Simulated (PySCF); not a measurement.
# C5H7F3O: results and run times by method

C5H7F3O (SMILES C=COC(C)C(F)(F)F) has 16 atoms, and is taken here as neutral and with spin multiplicity 1. An NMR calculation at the PBE0/pcSseg-1 level (188 basis functions) needed 35 s in PySCF, on 1 thread of an Arm Neoverse V1. Every run below took under a minute.

Neighbour distances: C–F 1.34 Å, C–O 1.36 to 1.40 Å, C–C 1.32 to 1.54 Å, C–H 1.07 to 1.10 Å. NMR calculations, run with PySCF 2.14.0 (with in-house routines). Settings: pcSseg-1 (188 functions); density fitting. Each one ran with 1 thread of an Arm Neoverse V1.

| Method | Mean C shielding (ppm) | Mean H shielding (ppm) | HOMO–LUMO gap (eV) | Wall time | Notes |
| --- | --- | --- | --- | --- | --- |
| OPBE | 96.7 | 28.18 | 5.56 | 40 s |  |
| PBE0 | 92.4 | 28.21 | 7.77 | 35 s | also field gradients and fields on a grid |

No ratio is drawn from the two times, since the runs differ in settings.

Each time is the wall time of a single run on a host shared with other jobs, which makes it rough. The results hold for the settings shown, and need not be converged.
